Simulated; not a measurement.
# Timings for C2H3GeNa: HF and r²SCAN

C2H3GeNa has 7 atoms, and is taken here as neutral and with spin multiplicity 1. A run at the r²SCAN-D4/def2-SVP level (90 basis functions) finished in 2.2 s, on 2 threads of an Arm Neoverse V1. Every run below took under ten seconds.

Neighbour distances include: Na–Ge 2.74 Å, Ge–C 1.99 Å, Na–C 2.84 Å, C–C 1.21 Å. Single points, computed with an electronic-structure code. Each one ran with 2 threads of an Arm Neoverse V1.

| Method | Basis | Energy (hartree) | Wall time | Notes |
| --- | --- | --- | --- | --- |
| r²SCAN-D4 | def2-SVP (90 functions) | −2316.75147 | 2.2 s | no search from other starts |
| HF | STO-3G (40 functions) | −2287.99291 | 0.18 s |  |

No ratio is drawn from the two times, since the runs differ in settings.

The r²SCAN-D4/def2-SVP run was launched with `dft run input.yaml --threads 2 --pin off --max-ram 4350MiB --events-out events.jsonl --progress --plain --runs-dir runs`.

Times are wall-clock times, each measured once on a shared host, where other jobs can slow it. The times of the program are those of a development build of December 2026. Unless noted, its times include a search for a lower state from other starts. The results hold for the settings shown, and need not be converged.
